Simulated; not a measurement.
# How long does r²SCAN take for In2BiSb?

The system is a crystal of composition In2BiSb. A run at the r²SCAN level (8 atoms, 6×4×4 k mesh) took 88 s, on 2 threads of an Arm Neoverse V2. Every run below took under five minutes.

Cell: 8 atoms, space group Pmn2_1, edges of 4.709, 9.424 and 6.646 Å, angles of 90°, 36.87 Å³ per atom. Single points with forces, stress and bands on a path, run with an electronic-structure code. Settings: a 6×4×4 k mesh; no spin polarisation. Each one ran with 2 threads of an Arm Neoverse V2.

| Method | Basis | Gap (eV) | Pressure (GPa) | Largest force (eV/Å) | Wall time |
| --- | --- | --- | --- | --- | --- |
| PBE | PAW, 420 eV | none | 1.4 | 0.014 | 37 s |
| r²SCAN | PAW, 500 eV | none | 0.0 | 0.000 | 88 s |

No ratio is drawn from the two times, since the runs differ in settings.

The r²SCAN run was launched with `dft run input.yaml --threads 2 --pin off --max-ram 3686MiB --backend cpu --events-out ev --progress --plain --runs-dir out`.

Times are wall-clock times, each measured once on a shared host, where other jobs can slow it. The times of the program are those of a development build of December 2026. The results hold for the settings shown, and need not be converged.
